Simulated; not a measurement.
# Timings for CClSi: CAM-B3LYP and B3LYP

CClSi (SMILES [Si-]#CCl) has 3 atoms, and is taken here with a charge of −1 and with spin multiplicity 1. A geometry optimisation at the B3LYP-D4/def2-TZVPD level (126 basis functions) needed 14 s, on 1 thread of an Arm Neoverse V2. Every run below took under a minute.

Neighbour distances at the start: C–Cl 1.73 Å, Si–C 1.67 Å. Geometry optimisation, run with an electronic-structure code. Settings: def2-TZVPD (126 functions). B3LYP-D4 took 14 s on 1 thread of an Arm Neoverse V2. Result: energy −787.82336 hartree.

Another geometry was used too. Neighbour distances: C–Cl 1.52 Å, Si–C 1.83 Å. Single point with forces, computed with an electronic-structure code. Settings: def2-SVPD (71 functions). CAM-B3LYP-D4 took 2.1 s on 1 thread of an Arm Neoverse V2. Result: energy −787.43112 hartree.

The B3LYP-D4/def2-TZVPD run was launched with `dft run input.yaml --threads 1 --pin off --max-ram 2560MiB --backend cpu --events-out ev --progress --plain --runs-dir out`.

Each time is the wall time of a single run on a host shared with other jobs, which makes it rough. The program was a development build of December 2026, and later builds may differ in speed. Unless noted, its times include a search for a lower state from other starts. Results belong to these settings; their convergence is not shown here.
